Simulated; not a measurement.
How long does CCSD(T) take for CH3CuN?

CH3CuN has 6 atoms, and is taken here as neutral and with spin multiplicity 2. A run at the CCSD(T)/def2-SVP level (74 basis functions) needed 17 s, on 1 thread of an Intel Xeon 6975P-C (Granite Rapids). Every run below took under a minute.

Neighbour distances include: Cu–N 2.00 Å, Cu–C 2.03 Å, C–N 1.26 Å, Cu–H 1.51 Å. Single points, run with an electronic-structure code. Settings: unrestricted. Hardware for each run: 1 thread of an Intel Xeon 6975P-C (Granite Rapids).

Method   Basis                       Energy (hartree)  Correlation energy (hartree)  Dipole (D)  Wall time  Notes
PBE0     def2-TZVPD (149 functions)  −1734.77477       –                             4.38        5.7 s      also forces
MP2      def2-TZVPP (168 functions)  −1734.09006       −1.13166                      –           18 s       7 frozen orbitals
CCSD(T)  def2-SVP (74 functions)     −1733.29608       −0.68561                      –           17 s       7 frozen orbitals

No ratio to PBE0/def2-TZVPD is drawn for MP2/def2-TZVPP or CCSD(T)/def2-SVP, since the runs differ in settings. The T1 diagnostic reaches 0.059, so coupled cluster is less dependable here than usual.

The CCSD(T)/def2-SVP run was launched with:
    dft run input.yaml --threads 1 --pin off --max-ram 2610MiB --events-out events.jsonl --progress --plain --runs-dir runs

Times are wall-clock times, each measured once on a shared host, where other jobs can slow it. The times of the program are those of a development build of December 2026. Unless noted, its times include a search for a lower state from other starts. The results hold for the settings shown, and need not be converged.
